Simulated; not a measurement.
# The cost of calculations on C2H5GaSi

C2H5GaSi has 9 atoms, and is taken here as neutral and with spin multiplicity 1. A run at the CCSD(T)/def2-SVP level (103 basis functions) needed 7.2 s, on 2 threads of an Arm Neoverse V2.

Neighbour distances include: Ga–Si 2.52 Å, Si–C 1.91 to 1.92 Å, C–C 1.50 Å, Si–H 1.50 Å. Single points, computed with an electronic-structure code. Each one ran with 2 threads of an Arm Neoverse V2.

| Method | Basis | Energy (hartree) | Correlation energy (hartree) | Wall time | Notes |
| --- | --- | --- | --- | --- | --- |
| MP2 | def2-TZVPP (222 functions) | −2291.46924 | −0.66438 | 7.2 s | 16 frozen orbitals |
| CCSD(T) | def2-SVP (103 functions) | −2290.99739 | −0.62831 | 7.2 s | 16 frozen orbitals |

No cost ratio is given, since the runs differ in settings.

Another geometry was used too. Neighbour distances include: Ga–Si 2.51 Å, Si–C 1.93 Å, C–C 1.50 Å, Si–H 1.49 Å. Single point, computed with an electronic-structure code. Settings: def2-SVP (103 functions); no search from other starts. r²SCAN-D4 took 1.5 s on 2 threads of an Arm Neoverse V2. Result: energy −2293.02585 hartree.

The CCSD(T)/def2-SVP run was launched with `dft run input.yaml --threads 2 --pin off --max-ram 4350MiB --events-out events.jsonl --progress --plain --runs-dir runs`.

Each time is the wall time of a single run on a host shared with other jobs, which makes it rough. The program was a development build of December 2026, and later builds may differ in speed. Unless noted, its times include a search for a lower state from other starts. The results hold for the settings shown, and need not be converged.
